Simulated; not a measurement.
# Ti2Co at 3 levels of theory: results, times and hardware

The system is a periodic cell of composition Ti2Co. A relaxation of cell and atoms at the r²SCAN level (24 atoms, 6×6×6 k mesh) needed 2.6 min, on 8 threads of an Arm Neoverse V1. Every run below took under five minutes.

Starting cell: 24 atoms, space group Fd-3m, edges of 7.937 Å, angles of 60°, 14.73 Å³ per atom. Relaxations of cell and atoms, run with an electronic-structure code. Settings: a 6×6×6 k mesh; no spin polarisation. Hardware for each run: 8 threads of an Arm Neoverse V1.

| Method | Basis | Relaxed volume (Å³/atom) | Gap (eV) | Wall time | Notes |
| --- | --- | --- | --- | --- | --- |
| LDA | PAW, 420 eV | 13.71 | none | 2.1 min |  |
| PBE-D3(BJ) | PAW, 420 eV | 14.13 | none | 96 s |  |
| r²SCAN | PAW, 500 eV | 14.50 | none | 2.6 min | also fields on a grid |

No ratio to PBE-D3(BJ) is drawn for r²SCAN, since the runs differ in settings.

The r²SCAN run was launched with `dft run input.yaml --threads 8 --pin off --max-ram 22528MiB --backend cpu --events-out ev --progress --plain --runs-dir out`.

Times are wall-clock times, each measured once on a shared host, where other jobs can slow it. The program was a development build of December 2026, and later builds may differ in speed. The results hold for the settings shown, and need not be converged.
